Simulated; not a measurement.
# Al3H2: results and run times by method

Al3H2 has 5 atoms, and is taken here as neutral and with spin multiplicity 2. A run at the CCSD(T)/def2-TZVPP level (154 basis functions) needed 17 s, on 4 threads of an Arm Neoverse V1, building on an earlier run.

Neighbour distances: Al–Al 2.66 Å, Al–H 1.74 to 1.88 Å. Single points, run with an electronic-structure code. Settings: unrestricted; no search from other starts; started from an earlier run. Each run used 4 threads of an Arm Neoverse V1.

| Method | Basis | Energy (hartree) | Correlation energy (hartree) | Dipole (D) | Wall time | Notes |
| --- | --- | --- | --- | --- | --- | --- |
| PBE-D4 | def2-TZVP (123 functions) | −728.03041 | – | 0.58 | 1.9 s | also forces |
| revPBE-D4 | def2-TZVP (123 functions) | −728.29173 | – | – | 1.6 s |  |
| r²SCAN-D4 | def2-TZVP (123 functions) | −728.34063 | – | – | 4.6 s |  |
| PBE0-D4 | def2-TZVP (123 functions) | −728.08898 | – | – | 2.4 s |  |
| r²SCANh-D4 | def2-TZVP (123 functions) | −728.33399 | – | – | 5.5 s |  |
| CCSD(T) | def2-TZVPP (154 functions) | −727.10549 | −0.25829 | – | 17 s | 15 frozen orbitals |

No ratio to PBE-D4/def2-TZVP is drawn for the higher levels, since the runs differ in settings. ⟨S²⟩ of the unrestricted determinant reaches 1.18, against 0.75 for a pure spin state. The T1 diagnostic reaches 0.070, so coupled cluster is less dependable here than usual.

The CCSD(T)/def2-TZVPP run was launched with `dft run in.yaml --threads 4 --pin off --events-out ev --progress --plain --max-ram 3916MiB`.

Times are wall-clock times, each measured once on a shared host, where other jobs can slow it. The program was a development build of December 2026, and later builds may differ in speed. The results hold for the settings shown, and need not be converged.
